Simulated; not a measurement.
# What PBEsol and HSE06 cost for Zr31GaO63

The system is a supercell of composition Zr31GaO63 with a charge of −1 per cell. A run at the HSE06 level (95 atoms, 1×1×1 shifted k mesh) finished in 76 s, on one NVIDIA H100 GPU and 4 threads of an AMD EPYC 7R13 (Zen 3). Every run below took under five minutes.

Cell: 95 atoms, edges of 10.256, 10.423 and 10.590 Å, angles of 90°, 99.6° and 90°, 11.75 Å³ per atom. Single point with forces, populations and analysis of states, run with an electronic-structure code. Settings: plane waves to 420 eV with PAW; a 1×1×1 shifted k mesh; no spin polarisation; symmetry off. HSE06 took 76 s on one NVIDIA H100 GPU and 4 threads of an AMD EPYC 7R13 (Zen 3). Result: gap 4.10 eV, largest force 0.362 eV/Å.

Starting cell: 95 atoms, edges of 10.256, 10.423 and 10.590 Å, angles of 90°, 99.6° and 90°, 11.75 Å³ per atom. Its atoms' positions may differ from those above. Relaxation of the atoms, run with an electronic-structure code. Further output: populations. Settings: plane waves to 420 eV with PAW; a 1×1×1 shifted k mesh; no spin polarisation; symmetry off. PBEsol took 38 s on one NVIDIA H100 GPU and 4 threads of an AMD EPYC 7R13 (Zen 3). Result: gap 2.90 eV.

The HSE06 run was launched with `dft run in.yaml --threads 4 --pin off --max-ram 61750MiB --runs-dir r --events-out ev --progress --plain --backend cuda --devices 0, --max-vram 37GiB`.

Each time is the wall time of a single run on a host shared with other jobs, which makes it rough. Other jobs may have used the GPU too. The program was a development build of December 2026, and later builds may differ in speed. Gaps lie between the cell's highest filled and lowest empty level on the k mesh. The results hold for the settings shown, and need not be converged.
